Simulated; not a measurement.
AlSi2NH8O2 at 2 levels of theory: results, times and hardware

AlSi2NH8O2 (SMILES [OH][AlH][O][SiH2]N[SiH3]) has 14 atoms, and is taken here as neutral and with spin multiplicity 1. A run at the r²SCAN-D4/def2-SVP level (136 basis functions) needed 3.9 s, on 2 threads of an Arm Neoverse V1. Every run below took under ten seconds.

Neighbour distances include: Si–O 1.61 Å, Al–O 1.64 to 1.69 Å, Si–N 1.72 to 1.75 Å, Si–H 1.46 to 1.51 Å. Single points, run with an electronic-structure code. Each one ran with 2 threads of an Arm Neoverse V1.

Method     Basis                     Energy (hartree)  HOMO–LUMO gap (eV)  Wall time  Notes
r²SCAN-D4  def2-SVP (136 functions)  −1031.00823       5.77                3.9 s      no search from other starts
HF         STO-3G (50 functions)     −1016.40838       –                   0.42 s

No cost ratio is given, since the runs differ in settings.

The r²SCAN-D4/def2-SVP run was launched with:
    dft run input.yaml --threads 2 --pin off --max-ram 6090MiB --events-out events.jsonl --progress --plain --runs-dir runs

Times are wall-clock times, each measured once on a shared host, where other jobs can slow it. The times of the program are those of a development build of December 2026. Unless noted, its times include a search for a lower state from other starts. Results belong to these settings; their convergence is not shown here.
